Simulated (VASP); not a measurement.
Au3Ag: results and run times by method

The system is a crystal of composition Au3Ag. A run at the r²SCAN level (4 atoms, 9×9×9 k mesh) needed 9.2 min in VASP, with 1 MPI rank on an AMD EPYC (Zen 5).

Cell: 4 atoms, space group I4/mmm, edges of 5.068 Å, angles of 132.2°, 132.2° and 69.9°, 17.50 Å³ per atom. Single points with forces and stress, computed with VASP 6.6.1. Settings: a 9×9×9 k mesh; no spin polarisation.

Method  Basis                 Gap (eV)  Pressure (GPa)  Wall time  Hardware
LDA     PAW (Ag, Au), 500 eV  none      −9.4            5.9 min    1 MPI rank, Intel Xeon Platinum 8259CL (Cascade Lake)
PBEsol  PAW (Ag, Au), 500 eV  none      −5.4            5.9 min    1 MPI rank, Intel Xeon Platinum 8259CL (Cascade Lake)
r²SCAN  PAW (Ag, Au), 550 eV  none      −0.3            9.2 min    1 MPI rank, AMD EPYC (Zen 5)

No ratio to LDA is drawn for r²SCAN, since the runs differ in hardware and settings. The time of r²SCAN includes a first step with PBE, which took 2.2 min.

The starting cell is the same as above. Relaxation of cell and atoms, run with VASP 6.6.1. Settings: plane waves to 600 eV with PAW (Ag, Au); a 14×14×14 k mesh; no spin polarisation. r²SCAN took 77 min with 4 MPI ranks on an AMD EPYC 7571. Result: relaxed volume 17.49 Å³/atom, no gap.

The time of r²SCAN includes a first step with PBE, which took 4.1 min.

Each step of the r²SCAN (single point) run was launched with:
    mpirun -np 1 vasp_std > vasp.out

Times are wall-clock times, each measured once on a shared host, where other jobs can slow it. The results hold for the settings shown, and need not be converged.
